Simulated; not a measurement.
# What PBE and CCSD(T) cost for AlSiH2OCl

AlSiH2OCl has 6 atoms, and is taken here as neutral and with spin multiplicity 1. A run at the CCSD(T)/def2-TZVPP level (185 basis functions) finished in 47 s, on 2 threads of an Arm Neoverse V2.

Neighbour distances: Al–Cl 2.16 Å, Si–O 1.56 Å, Al–O 1.82 Å, Si–H 1.48 Å. Single points, computed with an electronic-structure code. Settings: def2-TZVPP (185 functions). Each run used 2 threads of an Arm Neoverse V2.

| Method | Energy (hartree) | Correlation energy (hartree) | HOMO–LUMO gap (eV) | Wall time | Notes |
| --- | --- | --- | --- | --- | --- |
| PBE-D4 | −1068.13485 | – | – | 3.0 s |  |
| r²SCAN-D4 | −1068.55921 | – | – | 6.5 s |  |
| B3LYP-D4 | −1068.74876 | – | – | 3.0 s |  |
| PBE0-D4 | −1068.20768 | – | 1.72 | 3.0 s |  |
| ωB97M-V | −1068.58925 | – | – | 9.5 s |  |
| CCSD(T) | −1067.17291 | −0.67743 | – | 47 s | 16 frozen orbitals |

On like hardware and at like settings, r²SCAN-D4 took about 2.2 times as long as PBE-D4, ωB97M-V about 3.2 times and CCSD(T) about 15 times. The T1 diagnostic reaches 0.054, so coupled cluster is less dependable here than usual.

The CCSD(T) run was launched with `dft run in.yaml --threads 2 --pin off --events-out ev --progress --plain --max-ram 4352MiB`.

Each time is the wall time of a single run on a host shared with other jobs, which makes it rough. The times of the program are those of a development build of December 2026. Unless noted, its times include a search for a lower state from other starts. Results belong to these settings; their convergence is not shown here.
